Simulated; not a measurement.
# CH3F2OSi at 2 levels of theory: results, times and hardware

CH3F2OSi (SMILES O[Si+](F)CF) has 8 atoms, and is taken here with a charge of +1 and with spin multiplicity 1. A run at the r²SCAN-D4/def2-SVP level (89 basis functions) took 2.0 s, on 1 thread of an Intel Xeon 6975P-C (Granite Rapids).

Neighbour distances include: Si–F 1.56 Å, Si–O 1.55 Å, Si–C 1.90 Å, C–F 1.36 Å. Single points, computed with an electronic-structure code. Hardware for each run: 1 thread of an Intel Xeon 6975P-C (Granite Rapids).
- r²SCAN-D4 (def2-SVP, 89 functions; no search from other starts): 2.0 s; energy −603.57178 hartree, HOMO–LUMO gap 5.74 eV
- HF (STO-3G, 32 functions): 0.16 s; energy −594.48788 hartree

No ratio is drawn from the two times, since the runs differ in settings.

The r²SCAN-D4/def2-SVP run was launched with `dft run input.yaml --threads 1 --pin off --max-ram 2610MiB --events-out events.jsonl --progress --plain --runs-dir runs`.

Times are wall-clock times, each measured once on a host shared with other jobs, which makes it rough. The times of the program are those of a development build of December 2026. Unless noted, its times include a search for a lower state from other starts. Results belong to these settings; their convergence is not shown here.
